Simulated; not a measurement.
# Timings for CH6BNaOSi: HF and r²SCAN

CH6BNaOSi (SMILES CBO[SiH2][Na]) has 11 atoms, and is taken here as neutral and with spin multiplicity 1. A run at the r²SCAN-D4/def2-SVP level (105 basis functions) needed 2.5 s, on 2 threads of an Arm Neoverse V1. Every run below took under ten seconds.

Neighbour distances include: Na–Si 2.71 Å, Si–O 1.68 Å, B–O 1.31 Å, B–C 1.60 Å. Single points, run with an electronic-structure code. Each run used 2 threads of an Arm Neoverse V1.

| Method | Basis | Energy (hartree) | Wall time | Notes |
| --- | --- | --- | --- | --- |
| r²SCAN-D4 | def2-SVP (105 functions) | −593.23801 | 2.5 s | no search from other starts |
| HF | STO-3G (39 functions) | −584.62388 | 0.18 s |  |

No cost ratio is given, since the runs differ in settings.

The r²SCAN-D4/def2-SVP run was launched with `dft run input.yaml --threads 2 --pin off --max-ram 4350MiB --events-out events.jsonl --progress --plain --runs-dir runs`.

Times are wall-clock times, each measured once on a host shared with other jobs, which makes it rough. The program was a development build of December 2026, and later builds may differ in speed. Unless noted, its times include a search for a lower state from other starts. Results belong to these settings; their convergence is not shown here.
